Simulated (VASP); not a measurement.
# Timings for Sr3AlN3: PBE and r²SCAN

The system is a crystal of composition Sr3AlN3. A run at the r²SCAN level (14 atoms, 4×4×5 k mesh) took 24 min in VASP, with 1 MPI rank on an AMD EPYC 7R43 (Zen 3).

Cell: 14 atoms, space group P6_3/m, edges of 7.661, 7.661 and 5.396 Å, angles of 90°, 90° and 120°, 19.59 Å³ per atom. Single points with forces, stress and field gradients, run with VASP 6.6.1. Settings: plane waves to 520 eV with PAW (Al, N, Sr_sv); a 4×4×5 k mesh; no spin polarisation. Hardware for each run: 1 MPI rank on an AMD EPYC 7R43 (Zen 3).
- PBE: 7.3 min; gap 0.50 eV, pressure 0.0 GPa, largest force 0.002 eV/Å
- r²SCAN: 24 min; gap 0.81 eV, pressure −1.3 GPa, largest force 0.249 eV/Å

No ratio is drawn from the two times, because of possibly different loads on the hosts. The gap is 0.31 eV wider with r²SCAN than with PBE. The time of r²SCAN includes a first step with PBE, which took 5.0 min.

Each step of the r²SCAN run was launched with `mpirun -np 1 vasp_std > vasp.out`.

Each time is the wall time of a single run on a shared host, where other jobs can slow it. Gaps are read on the k mesh, which can miss the band edges. The results hold for the settings shown, and need not be converged.
